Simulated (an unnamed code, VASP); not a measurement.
# CuAl26 at 2 levels of theory: results, times and hardware

The system is a supercell of composition CuAl26. A relaxation of the atoms at the r²SCAN level (27 atoms, 4×4×4 k mesh) finished in 37 s in the unnamed code, on 4 threads of an Intel Xeon Platinum 8259CL (Cascade Lake).

Starting cell: 27 atoms, edges of 8.467 Å, angles of 60°, 15.90 Å³ per atom. Relaxation of the atoms, computed with the unnamed code. Settings: plane waves to 500 eV with PAW; a 4×4×4 k mesh; no spin polarisation. r²SCAN took 37 s on 4 threads of an Intel Xeon Platinum 8259CL (Cascade Lake). Result: no gap.

Another structure of this composition, at the start: 27 atoms, edges of 8.449 Å, angles of 60°, 15.79 Å³ per atom. Relaxation of the atoms, run with VASP 6.6.1. Settings: plane waves to 520 eV with PAW (Al, Cu); a 4×4×4 k mesh; no spin polarisation; LDA. Result: no gap.

The r²SCAN run was launched with `dft run input.yaml --threads 4 --pin off --max-ram 14336MiB --backend cpu --events-out ev --progress --plain --runs-dir out`.

Times are wall-clock times, each measured once on a host shared with other jobs, which makes it rough. The times of the unnamed code are those of a development build of December 2026. Results belong to these settings; their convergence is not shown here.
